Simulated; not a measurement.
# The cost of calculations on Na3TaSe4

The system is a crystal of composition Na3TaSe4. A relaxation of cell and atoms at the r²SCAN+rVV10 level (8 atoms, 6×6×6 k mesh) needed 2.1 min, on 4 threads of an Arm Neoverse V1.

Starting cell: 8 atoms, space group I-42m, edges of 7.647 Å, angles of 130.2°, 130.2° and 73°, 31.81 Å³ per atom. Relaxation of cell and atoms, run with an electronic-structure code. Settings: plane waves to 500 eV with PAW; a 6×6×6 k mesh; no spin polarisation. r²SCAN+rVV10 took 2.1 min on 4 threads of an Arm Neoverse V1. Result: relaxed volume 31.43 Å³/atom, gap 2.58 eV.

Starting cell: 8 atoms, space group P1, edges of 7.642, 7.549 and 7.531 Å, angles of 128.9°, 130.2° and 73.5°, 31.58 Å³ per atom. Relaxation of cell and atoms, run with an electronic-structure code. Settings: plane waves to 420 eV with PAW; a 4×4×4 k mesh; no spin polarisation. PBEsol took 1.7 min on 4 threads of an Arm Neoverse V1. Result: relaxed volume 31.84 Å³/atom, gap 2.22 eV.

The r²SCAN+rVV10 run was launched with `dft run input.yaml --threads 4 --pin off --max-ram 4608MiB --backend cpu --events-out ev --progress --plain --runs-dir out`.

Each time is the wall time of a single run on a host shared with other jobs, which makes it rough. The times of the program are those of a development build of December 2026. Gaps are read on the k mesh, which can miss the band edges. Results belong to these settings; their convergence is not shown here.
